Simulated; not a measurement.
C2HGeSn: results and run times by method

C2HGeSn (SMILES [C]1[C]2[GeH][Sn]12) has 5 atoms, and is taken here as neutral and with spin multiplicity 2. A run at the r²SCAN-D4/def2-SVP level (91 basis functions) finished in 1.9 s, on 2 threads of an Intel Xeon 6975P-C (Granite Rapids). Every run below took under ten seconds.

Neighbour distances include: Sn–Ge 2.86 Å, Sn–C 2.18 to 2.42 Å, Ge–C 1.96 Å, C–C 1.27 Å. Single points, computed with an electronic-structure code. Settings: unrestricted. Each run used 2 threads of an Intel Xeon 6975P-C (Granite Rapids).

Method     Basis                    Energy (hartree)  Wall time  Notes
r²SCAN-D4  def2-SVP (91 functions)  −2367.69817       1.9 s      no search from other starts; core potential
HF         STO-3G (56 functions)    −8090.25668       3.3 s

No cost ratio is given, since the runs differ in settings. ⟨S²⟩ of the unrestricted determinant reaches 1.08, against 0.75 for a pure spin state.

The r²SCAN-D4/def2-SVP run was launched with:
    dft run input.yaml --threads 2 --pin off --max-ram 4350MiB --events-out events.jsonl --progress --plain --runs-dir runs

Each time is the wall time of a single run on a host shared with other jobs, which makes it rough. The times of the program are those of a development build of December 2026. Unless noted, its times include a search for a lower state from other starts. Results belong to these settings; their convergence is not shown here.
